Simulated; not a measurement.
C4H9AlCl2: results and run times by method

C4H9AlCl2 has 16 atoms, and is taken here as neutral and with spin multiplicity 1. A run at the CCSD(T)/def2-SVP level (155 basis functions) finished in 37 s, on 4 threads of an Arm Neoverse V1, building on an earlier run. Every run below took under a minute.

Neighbour distances: Al–Cl 2.12 Å, Al–C 1.96 Å, C–C 1.53 to 1.55 Å, C–H 1.11 Å. Single points, run with an electronic-structure code. Settings: no search from other starts. Hardware for each run: 4 threads of an Arm Neoverse V1.

Method     Basis                      Energy (hartree)  Correlation energy (hartree)  HOMO–LUMO gap (eV)  Dipole (D)  Wall time  Notes
LDA        def2-TZVP (289 functions)  −1315.39401       –                             4.98                –           2.7 s      started from an earlier run
PBE-D4     def2-TZVP (289 functions)  −1320.19479       –                             5.16                2.70        5.5 s      started from an earlier run; also forces
r²SCAN-D4  def2-TZVP (289 functions)  −1320.74134       –                             5.70                –           9.0 s      started from an earlier run
HF         STO-3G (56 functions)      −1303.26683       –                             16.51               –           0.25 s
BHLYP-D4   def2-TZVP (289 functions)  −1320.83993       –                             9.21                –           7.5 s      started from an earlier run
PBE0-D4    def2-TZVP (289 functions)  −1320.32217       –                             7.19                –           8.0 s      started from an earlier run
B2PLYP     def2-TZVP (289 functions)  −1320.38323       –                             –                   –           13 s       19 frozen orbitals; started from an earlier run
MP2        def2-TZVP (289 functions)  −1318.99963       −1.12259                      –                   –           7.5 s      19 frozen orbitals; started from an earlier run
CCSD(T)    def2-SVP (155 functions)   −1318.32472       −1.00966                      –                   –           37 s       19 frozen orbitals; started from an earlier run

No ratio to PBE-D4/def2-TZVP is drawn for the higher levels, since the runs differ in settings.

The CCSD(T)/def2-SVP run was launched with:
    dft run in.yaml --threads 4 --pin off --events-out ev --progress --plain --max-ram 4787MiB

Times are wall-clock times, each measured once on a shared host, where other jobs can slow it. The program was a development build of December 2026, and later builds may differ in speed. Results belong to these settings; their convergence is not shown here.
